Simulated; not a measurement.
# What PBE and PBE0 cost for C6H14Cl3NSi

C6H14Cl3NSi has 25 atoms, and is taken here as neutral and with spin multiplicity 3, which need not be its ground state. A run at the PBE0-D4/def2-TZVP level (449 basis functions) needed 9.0 s, on one NVIDIA H100 GPU and 2 threads of an AMD EPYC 7R13 (Zen 3). Every run below took under ten seconds.

Neighbour distances include: Si–Cl 2.06 to 2.07 Å, Si–N 1.70 Å, C–N 1.48 Å, C–C 1.53 Å. Single points, run with an electronic-structure code. Settings: def2-TZVP (449 functions); unrestricted; no search from other starts; density fitting. Hardware for each run: one NVIDIA H100 GPU and 2 threads of an AMD EPYC 7R13 (Zen 3).
- PBE-D4 (started from an earlier run): 6.5 s; energy −1960.98254 hartree
- r²SCAN-D4 (started from an earlier run): 8.5 s; energy −1961.77811 hartree
- PBE0-D4: 9.0 s; energy −1961.15152 hartree

No ratio to PBE-D4 is drawn for r²SCAN-D4 or PBE0-D4, because of different settings or a start from an earlier run.

The PBE0-D4 run was launched with `dft run in.yaml --threads 2 --pin off --events-out ev --progress --plain --max-ram 32768MiB --backend cuda --devices 0, --max-vram 18GiB`.

Each time is the wall time of a single run on a host shared with other jobs, which makes it rough. Other jobs may have used the GPU too. The program was a development build of December 2026, and later builds may differ in speed. Results belong to these settings; their convergence is not shown here.
